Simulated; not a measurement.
# The cost of calculations on Zn16Se15S

The system is a periodic cell of composition Zn16Se15S. A run at the HSE06 level (64 atoms, 1×1×1 k mesh) took 33 s, on one NVIDIA GB200 GPU and 8 threads of an Arm Neoverse V2.

Cell: 64 atoms, edges of 11.233 Å, angles of 90°, 22.14 Å³ per atom. Single point with forces, populations and analysis of states, computed with an electronic-structure code. Settings: plane waves to 420 eV with PAW; a 1×1×1 k mesh; no spin polarisation. HSE06 took 33 s on one NVIDIA GB200 GPU and 8 threads of an Arm Neoverse V2. Result: gap 2.55 eV, largest force 0.082 eV/Å.

Starting cell: 64 atoms, space group P1, edges of 11.233 Å, angles of 90°, 22.15 Å³ per atom. Relaxation of the atoms and part of the cell, run with an electronic-structure code. Further output: populations. Settings: plane waves to 420 eV with PAW; a 1×1×1 shifted k mesh; no spin polarisation; symmetry off. PBEsol took 4.4 s on one NVIDIA GB200 GPU and 8 threads of an Arm Neoverse V2. Result: relaxed volume 22.14 Å³/atom, gap 2.42 eV.

The HSE06 run was launched with `dft run in.yaml --threads 8 --pin off --max-ram 118750MiB --runs-dir r --events-out ev --progress --plain --backend cuda --devices 0, --max-vram 170GiB`.

Each time is the wall time of a single run on a shared host, where other jobs can slow it. Other jobs may have used the GPU too. The program was a development build of December 2026, and later builds may differ in speed. Gaps are read on the k mesh, which can miss the band edges. The results hold for the settings shown, and need not be converged.
